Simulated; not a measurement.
# In4Se6 at 3 levels of theory: results, times and hardware

In4Se6 has 10 atoms, and is taken here as neutral and with spin multiplicity 1. A run at the PBE0-D4/def2-SVP level (296 basis functions) took 47 s, on 4 threads of an Arm Neoverse V2, building on an earlier run.

Neighbour distances: In–In 3.37 to 3.46 Å, In–Se 2.55 to 3.26 Å, Se–Se 2.37 to 2.38 Å. Single points, computed with an electronic-structure code. Settings: def2-SVP (296 functions); no search from other starts; core potential; started from an earlier run. Each one ran with 4 threads of an Arm Neoverse V2.

| Method | Energy (hartree) | HOMO–LUMO gap (eV) | Dipole (D) | Wall time | Notes |
| --- | --- | --- | --- | --- | --- |
| PBE-D4 | −15166.43745 | 1.99 | – | 11 s |  |
| r²SCAN-D4 | −15168.79365 | 2.23 | – | 27 s |  |
| PBE0-D4 | −15166.86306 | 3.49 | 2.35 | 47 s | also forces |

No ratio to PBE-D4 is drawn for r²SCAN-D4 or PBE0-D4, because of different settings or a start from an earlier run.

The PBE0-D4 run was launched with `dft run in.yaml --threads 4 --pin off --events-out ev --progress --plain --max-ram 6963MiB`.

Times are wall-clock times, each measured once on a shared host, where other jobs can slow it. The times of the program are those of a development build of December 2026. The results hold for the settings shown, and need not be converged.
